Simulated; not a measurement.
# What HF and r²SCAN cost for GePNH2O

GePNH2O has 6 atoms, and is taken here as neutral and with spin multiplicity 1. A run at the r²SCAN-D4/def2-SVP level (88 basis functions) finished in 1.3 s, on 2 threads of an Arm Neoverse V2.

Neighbour distances include: Ge–P 2.82 Å, Ge–N 1.78 Å, P–O 1.45 Å, P–N 1.77 Å. Single points, computed with an electronic-structure code. Each run used 2 threads of an Arm Neoverse V2.
- r²SCAN-D4 (def2-SVP, 88 functions; no search from other starts): 1.3 s; energy −2548.96356 hartree
- HF (STO-3G, 39 functions): 0.16 s; energy −2517.30647 hartree

No ratio is drawn from the two times, since the runs differ in settings.

The r²SCAN-D4/def2-SVP run was launched with `dft run input.yaml --threads 2 --pin off --max-ram 4350MiB --events-out events.jsonl --progress --plain --runs-dir runs`.

Times are wall-clock times, each measured once on a shared host, where other jobs can slow it. The times of the program are those of a development build of December 2026. Unless noted, its times include a search for a lower state from other starts. Results belong to these settings; their convergence is not shown here.
